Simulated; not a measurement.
ThOs2Si2 at 4 levels of theory: results, times and hardware

The system is a crystal of composition ThOs2Si2. A run at the HSE06 level (5 atoms, 8×8×8 k mesh) finished in 3.7 min, on 4 threads of an Arm Neoverse V2.

Cell: 5 atoms, space group I4/mmm, edges of 5.750 Å, angles of 136.9°, 136.9° and 62.6°, 17.55 Å³ per atom. Single points with forces, stress, populations and fields on a grid, run with an electronic-structure code. Settings: no spin polarisation. Each run used 4 threads of an Arm Neoverse V2.

Method  Basis        k mesh    Gap (eV)  Pressure (GPa)  Largest force (eV/Å)  Wall time  Notes
PBE     PAW, 420 eV  10×10×10  none      0.0             0.004                 36 s       also bands on a path, DOS and Bader charges
r²SCAN  PAW, 500 eV  10×10×10  none      −2.2            0.366                 13 s
HSE06   PAW, 420 eV  8×8×8     none      −4.7            0.603                 3.7 min

No ratio to PBE is drawn for r²SCAN or HSE06, since the runs differ in settings.

Starting cell: 5 atoms, space group I4/mmm, edges of 5.708 Å, angles of 136.8°, 136.8° and 62.8°, 17.22 Å³ per atom. Relaxations at fixed volume, computed with an electronic-structure code. Settings: an 8×8×8 k mesh; no spin polarisation. Each one ran with 8 threads of an Arm Neoverse V2.

Method   Basis        Gap (eV)  Wall time
RPBE-D4  PAW, 420 eV  none      6.4 s
r²SCAN   PAW, 500 eV  none      13 s

No ratio is drawn from the two times, since the runs differ in settings.

The HSE06 run was launched with:
    dft run input.yaml --threads 4 --pin off --max-ram 8192MiB --backend cpu --events-out ev --progress --plain --runs-dir out

Times are wall-clock times, each measured once on a shared host, where other jobs can slow it. The program was a development build of December 2026, and later builds may differ in speed. The results hold for the settings shown, and need not be converged.
